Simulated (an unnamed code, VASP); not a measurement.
# Ca2H2Cl2 at 2 levels of theory: results, times and hardware

The system is a slab of composition Ca2H2Cl2. A run at the r²SCAN level (6 atoms, 3×5×1 shifted k mesh) needed 6.1 min in VASP, with 1 MPI rank on an Intel Xeon Platinum 8259CL (Cascade Lake).

Starting cell: 6 atoms, edges of 3.851, 3.851 and 24.185 Å, angles of 90°. Relaxation of the atoms and part of the cell, computed with the unnamed code. Settings: plane waves to 600 eV with PAW; a 9×9×1 k mesh; no spin polarisation; PBE-D3(BJ). Result: gap 3.95 eV.

Another structure of this composition: 6 atoms, edges of 6.896, 3.854 and 13.092 Å, angles of 90°, 90° and 90.6°. Single point with forces, stress and fields on a grid, computed with VASP 6.6.1. Settings: plane waves to 440 eV with PAW (Ca_sv, Cl, H); a 3×5×1 shifted k mesh; no spin polarisation. r²SCAN took 6.1 min with 1 MPI rank on an Intel Xeon Platinum 8259CL (Cascade Lake). Result: gap 3.12 eV, largest force 3.077 eV/Å.

The forces show that the atoms are well away from equilibrium. The time of r²SCAN includes a first step with PBE, which took 99 s.

Each step of the r²SCAN run was launched with `mpirun -np 1 vasp_std > vasp.out`.

Times are wall-clock times, each measured once on a host shared with other jobs, which makes it rough. Gaps lie between the cell's highest filled and lowest empty level on the k mesh. Results belong to these settings; their convergence is not shown here.
